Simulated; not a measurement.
# Timings for BSiPH5: HF and r²SCAN

BSiPH5 (SMILES B=[PH+][SiH3]) has 8 atoms, and is taken here with a charge of +1 and with spin multiplicity 1. A run at the r²SCAN-D4/def2-SVP level (75 basis functions) finished in 0.80 s, on 1 thread of an Intel Xeon 6975P-C (Granite Rapids).

Neighbour distances include: Si–P 2.36 Å, B–P 1.70 Å, P–H 1.38 Å, Si–H 1.46 Å. Single points, computed with an electronic-structure code. Hardware for each run: 1 thread of an Intel Xeon 6975P-C (Granite Rapids).
- r²SCAN-D4 (def2-SVP, 75 functions; no search from other starts): 0.80 s; energy −658.04846 hartree, HOMO–LUMO gap 2.87 eV
- HF (STO-3G, 28 functions): 0.10 s; energy −649.55416 hartree

No ratio is drawn from the two times, since the runs differ in settings.

The r²SCAN-D4/def2-SVP run was launched with `dft run input.yaml --threads 1 --pin off --max-ram 2610MiB --events-out events.jsonl --progress --plain --runs-dir runs`.

Times are wall-clock times, each measured once on a host shared with other jobs, which makes it rough. The times of the program are those of a development build of December 2026. Unless noted, its times include a search for a lower state from other starts. Results belong to these settings; their convergence is not shown here.
